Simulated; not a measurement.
# What PBE and PBE0 cost for Na3Br4

Na3Br4 has 7 atoms, and is taken here with a charge of −1 and with spin multiplicity 1. A run at the PBE0-D4/def2-TZVPD level (333 basis functions) needed 44 s, on 4 threads of an Arm Neoverse N1.

Neighbour distances: Br–Br 2.96 Å, Na–Br 2.67 to 2.87 Å, Na–Na 3.97 to 4.11 Å. Single points, run with an electronic-structure code. Settings: def2-TZVPD (333 functions); no search from other starts. Each run used 4 threads of an Arm Neoverse N1.

| Method | Energy (hartree) | HOMO–LUMO gap (eV) | Wall time | Notes |
| --- | --- | --- | --- | --- |
| BLYP-D4 | −10784.06324 | 1.01 | 22 s | started from an earlier run |
| PBE-D4 | −10782.05733 | 1.15 | 20 s | started from an earlier run |
| PBE0-D4 | −10782.46646 | 2.62 | 44 s |  |

No ratio to PBE-D4 is drawn for PBE0-D4, since the runs differ in settings.

The PBE0-D4 run was launched with `dft run in.yaml --threads 4 --pin off --events-out ev --progress --plain --max-ram 8704MiB`.

Each time is the wall time of a single run on a host shared with other jobs, which makes it rough. The program was a development build of December 2026, and later builds may differ in speed. The results hold for the settings shown, and need not be converged.
